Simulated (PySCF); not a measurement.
How long does ωB97X take for C2H8FGeO2?

C2H8FGeO2 (SMILES C[O][GeH2-]([F])[O]C) has 14 atoms, and is taken here with a charge of −1 and with spin multiplicity 1. A run at the ωB97X-D3(BJ)/ma-def2-SVP level (166 basis functions) finished in 10 s in PySCF, on 1 thread of an Arm Neoverse V1. Every run below took under a minute.

Neighbour distances include: Ge–F 1.89 Å, Ge–O 1.83 to 1.95 Å, C–O 1.37 to 1.38 Å, Ge–H 1.55 Å. Single points, run with PySCF 2.14.0 (with in-house routines). Settings: density fitting. Each run used 1 thread of an Arm Neoverse V1.

Method        Basis                        Energy (hartree)  HOMO–LUMO gap (eV)  Wall time  Notes
M06           def2-SV(P) (118 functions)   −2407.71624       8.31                9.7 s      continuum solvent, chloroform
ωB97X-D3(BJ)  ma-def2-SVP (166 functions)  −2407.95225       9.95                10 s

No ratio is drawn from the two times, since the runs differ in settings.

Each time is the wall time of a single run on a host shared with other jobs, which makes it rough. Results belong to these settings; their convergence is not shown here.
